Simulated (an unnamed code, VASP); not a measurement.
SrSiH6: results and run times by method

The system is a crystal of composition SrSiH6. A relaxation of cell and atoms at the r²SCAN+rVV10 level (8 atoms, 6×6×6 k mesh) needed 26 min in VASP, with 1 MPI rank on a virtual AMD Turin.

Starting cell: 8 atoms, space group R-3m, edges of 4.289 Å, angles of 99°, 9.45 Å³ per atom. Relaxation of cell and atoms, run with VASP 6.6.1. Settings: plane waves to 600 eV with PAW (H, Si, Sr_sv); a 6×6×6 k mesh; no spin polarisation. r²SCAN+rVV10 took 26 min with 1 MPI rank on a virtual AMD Turin. Result: relaxed volume 9.63 Å³/atom, gap 2.43 eV.

The time of r²SCAN+rVV10 includes a first step with PBE, which took 35 s. A busy host probably lengthened the run of r²SCAN+rVV10.

Starting cell: 8 atoms, space group R-3, edges of 5.521 Å, angles of 58.1°, 14.24 Å³ per atom. Relaxation of cell and atoms, run with the unnamed code. Further output: fields on a grid. Settings: plane waves to 420 eV with PAW; a 6×6×6 k mesh; no spin polarisation; PBEsol. Result: relaxed volume 9.24 Å³/atom, gap 0.94 eV.

Each step of the r²SCAN+rVV10 run was launched with:
    mpirun -np 1 vasp_std > vasp.out

Each time is the wall time of a single run on a host shared with other jobs, which makes it rough. Gaps are read on the k mesh, which can miss the band edges. The results hold for the settings shown, and need not be converged.
